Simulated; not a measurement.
# What PBE and PBE0 cost for Co2Si

Co2Si has 3 atoms, and is taken here with a charge of +1 and with spin multiplicity 2. A run at the PBE0-D4/def2-TZVP level (127 basis functions) finished in 2.2 min, on 4 threads of an Arm Neoverse V2. Every run below took under five minutes.

Neighbour distances: Co–Co 2.08 Å, Co–Si 2.14 Å. Single points, run with an electronic-structure code. Settings: def2-TZVP (127 functions); unrestricted. Each run used 4 threads of an Arm Neoverse V2.
- PBE-D4 (no search from other starts; started from an earlier run): 6.0 s; energy −3054.16085 hartree
- r²SCAN-D4 (no search from other starts; started from an earlier run): 18 s; energy −3054.68842 hartree
- PBE0-D4: 2.2 min; energy −3054.13305 hartree

No ratio to PBE-D4 is drawn for r²SCAN-D4 or PBE0-D4, because of different settings or a start from an earlier run. ⟨S²⟩ of the unrestricted determinant reaches 2.48, against 0.75 for a pure spin state.

The PBE0-D4 run was launched with `dft run in.yaml --threads 4 --pin off --events-out ev --progress --plain --max-ram 3916MiB`.

Each time is the wall time of a single run on a shared host, where other jobs can slow it. The times of the program are those of a development build of December 2026. Unless noted, its times include a search for a lower state from other starts. The results hold for the settings shown, and need not be converged.
